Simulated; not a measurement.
# C2H3AlO: results and run times by method

C2H3AlO (SMILES C=C[O][Al]) has 7 atoms, and is taken here as neutral and with spin multiplicity 1. A run at the CCSD(T)/def2-TZVP level (148 basis functions) finished in 20 s, on 1 thread of an Intel Xeon Platinum 8488C (Sapphire Rapids). Every run below took under a minute.

Neighbour distances: Al–O 1.71 Å, C–O 1.34 Å, C–C 1.34 Å, C–H 1.09 to 1.10 Å. Single points, run with an electronic-structure code. Each one ran with 1 thread of an Intel Xeon Platinum 8488C (Sapphire Rapids).

| Method | Basis | Energy (hartree) | Correlation energy (hartree) | HOMO–LUMO gap (eV) | Dipole (D) | Wall time | Notes |
| --- | --- | --- | --- | --- | --- | --- | --- |
| PBE0 | def2-TZVPD (184 functions) | −395.45503 | – | 5.48 | 0.48 | 5.1 s | also forces |
| CCSD(T) | def2-TZVP (148 functions) | −395.00168 | −0.65606 | – | – | 20 s | 8 frozen orbitals |

No cost ratio is given, since the runs differ in settings.

Another geometry was used too. Neighbour distances: Al–O 1.66 Å, C–O 1.35 Å, C–C 1.32 Å, C–H 1.07 to 1.09 Å. Single point, computed with an electronic-structure code. Settings: def2-SVP (75 functions); no search from other starts. r²SCAN-D4 took 1.3 s on 1 thread of an Intel Xeon Platinum 8488C (Sapphire Rapids). Result: energy −395.36603 hartree.

The CCSD(T)/def2-TZVP run was launched with `dft run input.yaml --threads 1 --pin off --max-ram 2610MiB --events-out events.jsonl --progress --plain --runs-dir runs`.

Each time is the wall time of a single run on a shared host, where other jobs can slow it. The times of the program are those of a development build of December 2026. Unless noted, its times include a search for a lower state from other starts. The results hold for the settings shown, and need not be converged.
